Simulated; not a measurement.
# Timings for AlBSiH5Cl: HF and r²SCAN

AlBSiH5Cl has 9 atoms, and is taken here as neutral and with spin multiplicity 1. A run at the r²SCAN-D4/def2-SVP level (93 basis functions) took 1.9 s, on 2 threads of an Intel Xeon Platinum 8259CL (Cascade Lake). Every run below took under ten seconds.

Neighbour distances include: Al–Cl 2.05 Å, Al–Si 2.61 Å, B–Si 1.83 Å, Al–B 2.07 Å. No bond of normal length joins AlBSiH3Cl, H and H, which come within 0.81 Å. Single points, run with an electronic-structure code. Hardware for each run: 2 threads of an Intel Xeon Platinum 8259CL (Cascade Lake).

| Method | Basis | Energy (hartree) | HOMO–LUMO gap (eV) | Wall time | Notes |
| --- | --- | --- | --- | --- | --- |
| r²SCAN-D4 | def2-SVP (93 functions) | −1019.46298 | 2.26 | 1.9 s | no search from other starts |
| HF | STO-3G (37 functions) | −1006.34669 | – | 0.32 s |  |

No cost ratio is given, since the runs differ in settings.

The r²SCAN-D4/def2-SVP run was launched with `dft run input.yaml --threads 2 --pin off --max-ram 4350MiB --events-out events.jsonl --progress --plain --runs-dir runs`.

Times are wall-clock times, each measured once on a shared host, where other jobs can slow it. The program was a development build of December 2026, and later builds may differ in speed. Unless noted, its times include a search for a lower state from other starts. Results belong to these settings; their convergence is not shown here.
